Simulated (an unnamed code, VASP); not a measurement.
# Timings for Al4Sb3P: PBE, HSE06 and more

The system is a crystal of composition Al4Sb3P. A run at the HSE06 level (8 atoms, 2×4×2 k mesh) needed 52 s in the unnamed code, on 4 threads of an AMD EPYC 9R45 (Zen 5).

Cell: 8 atoms, space group Pm, edges of 6.963, 4.229 and 7.328 Å, angles of 90°, 26.97 Å³ per atom. Single points with forces, stress and bands on a path, run with the unnamed code. Settings: no spin polarisation. Hardware for each run: 4 threads of an AMD EPYC 9R45 (Zen 5).

| Method | Basis | k mesh | Gap (eV) | Pressure (GPa) | Largest force (eV/Å) | Wall time | Notes |
| --- | --- | --- | --- | --- | --- | --- | --- |
| PBE | PAW, 420 eV | 4×6×4 | 0.45 | 1.2 | 0.058 | 6.0 s | also fields on a grid |
| r²SCAN | PAW, 500 eV | 4×6×4 | 0.80 | 0.0 | 0.001 | 8.1 s | also fields on a grid |
| HSE06 | PAW, 420 eV | 2×4×2 | 1.05 | −0.3 | 0.036 | 52 s |  |
| PBE0 | PAW, 420 eV | 2×4×2 | 1.71 | −0.4 | 0.037 | 50 s |  |

No ratio to PBE is drawn for r²SCAN, HSE06 or PBE0, since the runs differ in settings.

Starting cell: 8 atoms, space group Pm, edges of 7.003, 4.261 and 7.380 Å, angles of 90°, 27.53 Å³ per atom. Relaxation of cell and atoms, run with VASP 6.6.1. Settings: plane waves to 550 eV with PAW (Al, P, Sb); a 4×6×4 k mesh; no spin polarisation; r²SCAN. Result: relaxed volume 27.01 Å³/atom, gap 0.76 eV.

r²SCAN includes a first relaxation with PBE.

The HSE06 run was launched with `dft run input.yaml --threads 4 --pin off --max-ram 6451MiB --backend cpu --events-out ev --progress --plain --runs-dir out`.

Times are wall-clock times, each measured once on a host shared with other jobs, which makes it rough. The times of the unnamed code are those of a development build of December 2026. Gaps are read on the k mesh, which can miss the band edges. The results hold for the settings shown, and need not be converged.
